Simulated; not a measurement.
# Timings for CF4O: PBE, B3LYP and more

CF4O (SMILES FOC(F)(F)F) has 6 atoms, and is taken here as neutral and with spin multiplicity 1. A geometry optimisation at the B3LYP-D4/def2-TZVPP level (186 basis functions) finished in 20 s, on 4 threads of an Arm Neoverse N1. Every run below took under a minute.

Neighbour distances at the start: O–F 1.44 Å, C–F 1.33 to 1.34 Å, C–O 1.40 Å. Geometry optimisations, computed with an electronic-structure code.
- PBE-D4 (def2-SVP, 84 functions): 2.5 s on 2 threads of an AMD EPYC 9R14 (Zen 4); energy −511.71081 hartree, dipole 0.42 D
- r²SCAN-D4 (def2-TZVPP, 186 functions): 25 s on 4 threads of an Arm Neoverse N1; energy −512.60071 hartree, dipole 0.42 D
- HF (6-31G*, 90 functions): 4.2 s on 2 threads of an AMD EPYC 9R14 (Zen 4); energy −510.35445 hartree, dipole 0.36 D
- B3LYP-D4 (def2-TZVPP, 186 functions): 20 s on 4 threads of an Arm Neoverse N1; energy −512.81142 hartree, dipole 0.39 D
- PBE0-D4 (def2-TZVPP, 186 functions): 10 s on 4 threads of an Arm Neoverse V2; energy −512.31709 hartree, dipole 0.35 D

No ratio to PBE-D4/def2-SVP is drawn for r²SCAN-D4/def2-TZVPP, B3LYP-D4/def2-TZVPP or PBE0-D4/def2-TZVPP, since the runs differ in hardware and settings.

The B3LYP-D4/def2-TZVPP run was launched with `dft run input.yaml --threads 4 --pin off --max-ram 10240MiB --backend cpu --events-out ev --progress --plain --runs-dir out`.

Times are wall-clock times, each measured once on a host shared with other jobs, which makes it rough. The times of the program are those of a development build of December 2026. Unless noted, its times include a search for a lower state from other starts. Results belong to these settings; their convergence is not shown here.
